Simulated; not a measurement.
# The cost of calculations on NH12O4

NH12O4 (SMILES O.O.O.O.[NH4+]) has 17 atoms, and is taken here with a charge of +1 and with spin multiplicity 1. A geometry optimisation at the PBE0-D4/def2-TZVP level (227 basis functions) finished in 22 s, on 4 threads of an Intel Xeon Platinum 8488C (Sapphire Rapids). Every run below took under a minute.

Neighbour distances at the start: O–H 0.98 Å, N–H 1.05 Å. No bond of normal length joins its 5 pieces, which come within 1.74 Å. Geometry optimisations, run with an electronic-structure code.
- PBE-D4 (def2-SVP, 130 functions): 15 s on 4 threads of an Intel Xeon Platinum 8259CL (Cascade Lake); energy −362.01328 hartree
- HF (6-31G*, 99 functions): 13 s on 4 threads of an Intel Xeon Platinum 8259CL (Cascade Lake); energy −360.68398 hartree
- PBE0-D4 (def2-TZVP, 227 functions): 22 s on 4 threads of an Intel Xeon Platinum 8488C (Sapphire Rapids); energy −362.47908 hartree

No ratio to PBE-D4/def2-SVP is drawn for PBE0-D4/def2-TZVP, since the runs differ in hardware and settings.

The PBE0-D4/def2-TZVP run was launched with `dft run input.yaml --threads 4 --pin off --max-ram 10240MiB --backend cpu --events-out ev --progress --plain --runs-dir out`.

Times are wall-clock times, each measured once on a shared host, where other jobs can slow it. The times of the program are those of a development build of December 2026. Unless noted, its times include a search for a lower state from other starts. The results hold for the settings shown, and need not be converged.
